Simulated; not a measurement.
# What PBE and PBE0 cost for C4H10CuNS

C4H10CuNS has 17 atoms, and is taken here as neutral and with spin multiplicity 3, which need not be its ground state. A run at the PBE0-D4/def2-TZVP level (297 basis functions) took 40 s, on 4 threads of an Arm Neoverse V1.

Neighbour distances include: Cu–S 2.21 Å, Cu–N 1.82 Å, C–S 1.84 to 1.85 Å, C–C 1.52 to 1.53 Å. Single points, run with an electronic-structure code. Settings: def2-TZVP (297 functions); unrestricted; no search from other starts. Each one ran with 4 threads of an Arm Neoverse V1.
- PBE-D4 (started from an earlier run): 13 s; energy −2251.22881 hartree
- r²SCAN-D4 (started from an earlier run): 30 s; energy −2251.74516 hartree
- PBE0-D4: 40 s; energy −2251.27193 hartree

No ratio to PBE-D4 is drawn for r²SCAN-D4 or PBE0-D4, because of different settings or a start from an earlier run.

The PBE0-D4 run was launched with `dft run in.yaml --threads 4 --pin off --events-out ev --progress --plain --max-ram 4787MiB`.

Each time is the wall time of a single run on a shared host, where other jobs can slow it. The times of the program are those of a development build of December 2026. Results belong to these settings; their convergence is not shown here.
